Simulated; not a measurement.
# What PBE and CCSD(T) cost for Si4

Si4 has 4 atoms, and is taken here with a charge of +1 and with spin multiplicity 4, which need not be its ground state. A run at the CCSD(T)/def2-TZVPP level (168 basis functions) finished in 44 s, on 4 threads of an Arm Neoverse N1, building on an earlier run.

Neighbour distances: Si–Si 2.30 to 2.35 Å. Single points, run with an electronic-structure code. Settings: unrestricted; no search from other starts; started from an earlier run. Each run used 4 threads of an Arm Neoverse N1.

| Method | Basis | Energy (hartree) | Correlation energy (hartree) | Wall time | Notes |
| --- | --- | --- | --- | --- | --- |
| PBE-D4 | def2-TZVP (148 functions) | −1157.02791 | – | 3.2 s |  |
| revPBE-D4 | def2-TZVP (148 functions) | −1157.38736 | – | 3.4 s |  |
| r²SCAN-D4 | def2-TZVP (148 functions) | −1157.48767 | – | 9.0 s |  |
| HF | def2-TZVP (148 functions) | −1155.34603 | – | 6.0 s |  |
| BHLYP-D4 | def2-TZVP (148 functions) | −1157.57859 | – | 12 s |  |
| PBE0-D4 | def2-TZVP (148 functions) | −1157.11202 | – | 4.8 s |  |
| ωB97M-V | def2-TZVP (148 functions) | −1157.49981 | – | 42 s |  |
| MP2 | def2-TZVP (148 functions) | −1155.71685 | −0.37080 | 3.3 s | 20 frozen orbitals |
| RPA@PBE | def2-TZVP (148 functions) | −1155.96769 | −0.67539 | 4.6 s | 20 frozen orbitals |
| CCSD(T) | def2-TZVPP (168 functions) | −1155.78845 | −0.44218 | 44 s | 20 frozen orbitals |

No ratio to PBE-D4/def2-TZVP is drawn for the higher levels, because of different settings or a start from an earlier run. ⟨S²⟩ of the unrestricted determinant reaches 3.98, against 3.75 for a pure spin state.

The CCSD(T)/def2-TZVPP run was launched with `dft run in.yaml --threads 4 --pin off --events-out ev --progress --plain --max-ram 3916MiB`.

Times are wall-clock times, each measured once on a shared host, where other jobs can slow it. The times of the program are those of a development build of December 2026. The results hold for the settings shown, and need not be converged.
